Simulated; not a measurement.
# How long does ωB97X-V take for B2SiH5SCl?

B2SiH5SCl has 10 atoms, and is taken here with a charge of −1 and with spin multiplicity 2. A run at the ωB97X-V/STO-3G level (42 basis functions) took 2.8 s, on 4 threads of an Intel Xeon Platinum 8581C (Emerald Rapids). Every run below took under ten seconds.

Neighbour distances include: Si–Cl 2.05 Å, Si–S 2.23 Å, B–S 2.07 Å, B–Si 1.95 Å. Single point with forces, computed with an electronic-structure code. Settings: def2-mTZVP (119 functions); unrestricted; density fitting. revPBE-D3(BJ)-ATM took 2.0 s on 4 threads of an Intel Xeon Platinum 8581C (Emerald Rapids). Result: energy −1200.42561 hartree.

Another geometry was used too. Neighbour distances include: Si–Cl 2.02 Å, Si–S 2.63 Å, B–Si 1.98 Å, B–B 1.61 Å. The geometry need not be a minimum. Single point with forces, run with an electronic-structure code. Settings: STO-3G (42 functions); unrestricted. ωB97X-V took 2.8 s on 4 threads of an Intel Xeon Platinum 8581C (Emerald Rapids). Result: energy −1186.82970 hartree.

The ωB97X-V/STO-3G run was launched with `dft run in.yaml --threads 4 --pin off --events-out ev --progress --plain --max-ram 10444MiB`.

Each time is the wall time of a single run on a shared host, where other jobs can slow it. The program was a development build of December 2026, and later builds may differ in speed. Unless noted, its times include a search for a lower state from other starts. Results belong to these settings; their convergence is not shown here.
